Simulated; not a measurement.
# What PBEsol and HSE06 cost for Zn16Sn16P32

The system is a supercell of composition Zn16Sn16P32. A run at the HSE06 level (64 atoms, 1×1×1 shifted k mesh) needed 42 s, on one NVIDIA GB300 GPU and 8 threads of an Arm Neoverse V2.

Cell: 64 atoms, edges of 11.244, 11.244 and 11.281 Å, angles of 90°, 22.28 Å³ per atom. Single point with forces, populations and analysis of states, run with an electronic-structure code. Settings: plane waves to 420 eV with PAW; a 1×1×1 shifted k mesh; no spin polarisation; symmetry off. HSE06 took 42 s on one NVIDIA GB300 GPU and 8 threads of an Arm Neoverse V2. Result: gap 0.74 eV, largest force 0.401 eV/Å.

Starting cell: 64 atoms, edges of 11.244, 11.244 and 11.281 Å, angles of 90°, 22.28 Å³ per atom. Its atoms' positions may differ from those above. Relaxation of the atoms, computed with an electronic-structure code. Further output: populations. Settings: plane waves to 420 eV with PAW; a 1×1×1 shifted k mesh; no spin polarisation; symmetry off. PBEsol took 12 s on one NVIDIA GB300 GPU and 8 threads of an Arm Neoverse V2. Result: gap 0.42 eV.

The HSE06 run was launched with `dft run in.yaml --threads 8 --pin off --max-ram 118750MiB --runs-dir r --events-out ev --progress --plain --backend cuda --devices 0,`.

Times are wall-clock times, each measured once on a shared host, where other jobs can slow it. Other jobs may have used the GPU too. The program was a development build of December 2026, and later builds may differ in speed. Gaps lie between the cell's highest filled and lowest empty level on the k mesh. Results belong to these settings; their convergence is not shown here.
